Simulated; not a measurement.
# CH4O2S: results and run times by method

CH4O2S (SMILES OC(O)S) has 8 atoms, and is taken here as neutral and with spin multiplicity 3, which need not be its ground state. A run at the PBE0/def2-TZVPD level (199 basis functions) needed 12 s, on 2 threads of an Arm Neoverse V1. Every run below took under a minute.

Neighbour distances include: C–S 1.87 Å, C–O 1.40 to 1.41 Å, S–H 1.36 Å, O–H 0.98 Å. Single point, run with an electronic-structure code. Settings: def2-TZVPD (199 functions); unrestricted. PBE0 took 12 s on 2 threads of an Arm Neoverse V1. Result: energy −588.71370 hartree.

Another geometry was used too. Neighbour distances include: C–S 1.84 Å, C–O 1.37 to 1.39 Å, S–H 1.33 Å, O–H 0.97 Å. Single point, computed with an electronic-structure code. Settings: def2-SVP (80 functions); unrestricted; no search from other starts. r²SCAN-D4 took 2.0 s on 2 threads of an Arm Neoverse V1. Result: energy −588.54018 hartree.

The PBE0/def2-TZVPD run was launched with `dft run input.yaml --threads 2 --pin off --max-ram 4350MiB --events-out events.jsonl --progress --plain --runs-dir runs`.

Each time is the wall time of a single run on a host shared with other jobs, which makes it rough. The program was a development build of December 2026, and later builds may differ in speed. Unless noted, its times include a search for a lower state from other starts. Results belong to these settings; their convergence is not shown here.
